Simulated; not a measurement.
Timings for C5H6ClNO: HF and r²SCAN

C5H6ClNO (SMILES COn1ccc(Cl)c1) has 14 atoms, and is taken here as neutral and with spin multiplicity 1. A run at the r²SCAN-D4/def2-SVP level (146 basis functions) needed 4.2 s, on 2 threads of an Arm Neoverse V2. Every run below took under ten seconds.

Neighbour distances include: C–Cl 1.72 Å, N–O 1.37 Å, C–O 1.42 Å, C–N 1.35 to 1.36 Å. Single points, computed with an electronic-structure code. Hardware for each run: 2 threads of an Arm Neoverse V2.

Method     Basis                     Energy (hartree)  HOMO–LUMO gap (eV)  Wall time  Notes
r²SCAN-D4  def2-SVP (146 functions)  −783.63876        5.35                4.2 s      no search from other starts
HF         STO-3G (50 functions)     −772.60927        –                   0.34 s

No ratio is drawn from the two times, since the runs differ in settings.

The r²SCAN-D4/def2-SVP run was launched with:
    dft run input.yaml --threads 2 --pin off --max-ram 5220MiB --events-out events.jsonl --progress --plain --runs-dir runs

Each time is the wall time of a single run on a host shared with other jobs, which makes it rough. The program was a development build of December 2026, and later builds may differ in speed. Unless noted, its times include a search for a lower state from other starts. Results belong to these settings; their convergence is not shown here.
